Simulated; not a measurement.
# What PBE and PBE0 cost for C2H4BN

C2H4BN (SMILES B1C=CN1) has 8 atoms, and is taken here as neutral and with spin multiplicity 1. A geometry optimisation at the PBE0-D4/def2-TZVP level (148 basis functions) finished in 47 s, on 2 threads of an Arm Neoverse V1. Every run below took under a minute.

Neighbour distances at the start include: C–N 1.45 Å, B–N 1.40 Å, C–C 1.33 Å, B–C 1.62 Å. Geometry optimisations, run with an electronic-structure code.

| Method | Basis | Energy (hartree) | Dipole (D) | Wall time | Hardware | Notes |
| --- | --- | --- | --- | --- | --- | --- |
| PBE | def2-SVP (76 functions) | −157.84195 | 2.08 | 11 s | 1 thread, AMD EPYC 9R45 (Zen 5) |  |
| B3LYP | def2-SVP (76 functions) | −158.05313 | 1.97 | 22 s | 1 thread, AMD EPYC 9R45 (Zen 5) | no search from other starts |
| PBE0-D4 | def2-TZVP (148 functions) | −158.03476 | 2.01 | 47 s | 2 threads, Arm Neoverse V1 |  |

No ratio to PBE/def2-SVP is drawn for B3LYP/def2-SVP or PBE0-D4/def2-TZVP, since the runs differ in hardware or settings.

The PBE0-D4/def2-TZVP run was launched with `dft run in.yaml --threads 2 --pin off --events-out ev --progress --plain --max-ram 4352MiB`.

Times are wall-clock times, each measured once on a shared host, where other jobs can slow it. The program was a development build of December 2026, and later builds may differ in speed. Unless noted, its times include a search for a lower state from other starts. The results hold for the settings shown, and need not be converged.
